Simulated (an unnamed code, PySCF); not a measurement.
# How long does CCSD(T) take for C4H9B?

C4H9B (SMILES C=CB(C)C) has 14 atoms, and is taken here as neutral and with spin multiplicity 1. A run at the CCSD(T)/def2-TZVPP level (281 basis functions) needed 3.7 min in the unnamed code, on 4 threads of an Arm Neoverse V2.

Neighbour distances: C–C 1.33 Å, B–C 1.56 to 1.57 Å, C–H 1.09 to 1.10 Å. Single points, run with the unnamed code. Hardware for each run: 4 threads of an Arm Neoverse V2.

| Method | Basis | Energy (hartree) | Correlation energy (hartree) | HOMO–LUMO gap (eV) | Dipole (D) | Wall time | Notes |
| --- | --- | --- | --- | --- | --- | --- | --- |
| LDA | def2-TZVPP (281 functions) | −180.94899 | – | 4.61 | – | 1.5 s |  |
| BLYP-D4 | def2-TZVPP (281 functions) | −182.66522 | – | 4.63 | – | 2.5 s |  |
| B97M-V | def2-TZVPP (281 functions) | −182.77032 | – | 5.13 | – | 9.5 s |  |
| r²SCAN-D4 | def2-TZVPP (281 functions) | −182.63187 | – | 5.10 | 0.35 | 5.5 s | also forces |
| CAM-B3LYP-D4 | def2-TZVPP (281 functions) | −182.64491 | – | 9.17 | – | 3.6 s |  |
| HSE06-D4 | def2-TZVPP (281 functions) | −182.50751 | – | 5.92 | – | 3.4 s |  |
| PBE0-D4 | def2-TZVPP (281 functions) | −182.52018 | – | 6.71 | – | 3.1 s |  |
| PBE-QIDH | def2-TZVPP (281 functions) | −182.48503 | – | – | – | 7.0 s | 5 frozen orbitals |
| MP2 | def2-QZVPP (555 functions) | −182.29393 | −0.82654 | – | – | 39 s | 5 frozen orbitals |
| RPA@PBE | def2-TZVPP (281 functions) | −182.74687 | −1.33265 | – | – | 6.5 s | 5 frozen orbitals |
| CCSD(T) | def2-TZVPP (281 functions) | −182.32561 | −0.86665 | – | – | 3.7 min | 5 frozen orbitals |

On like hardware and at like settings, PBE-QIDH/def2-TZVPP took about 4.8 times as long as LDA/def2-TZVPP, RPA@PBE/def2-TZVPP about 4.5 times and CCSD(T)/def2-TZVPP about 150 times. No ratio to LDA/def2-TZVPP is drawn for r²SCAN-D4/def2-TZVPP or MP2/def2-QZVPP, since the runs differ in settings.

Neighbour distances: C–C 1.33 Å, B–C 1.56 to 1.57 Å, C–H 1.09 to 1.10 Å. Single points, run with PySCF 2.14.0. Settings: def2-SVP (115 functions). Each run used 1 thread of an Arm Neoverse V1.

| Method | Energy (hartree) | HOMO–LUMO gap (eV) | Dipole (D) | Notes |
| --- | --- | --- | --- | --- |
| ωB97M-V | −182.43206 | 11.11 | 0.32 |  |
| B2PLYP | −182.32231 | – | – | 5 frozen orbitals |

The CCSD(T)/def2-TZVPP run was launched with `dft run in.yaml --threads 4 --pin off --events-out ev --progress --plain --max-ram 10444MiB`.

Times are wall-clock times, each measured once on a shared host, where other jobs can slow it. The unnamed code was a development build of December 2026, and later builds may differ in speed. Unless noted, its times include a search for a lower state from other starts. Results belong to these settings; their convergence is not shown here.
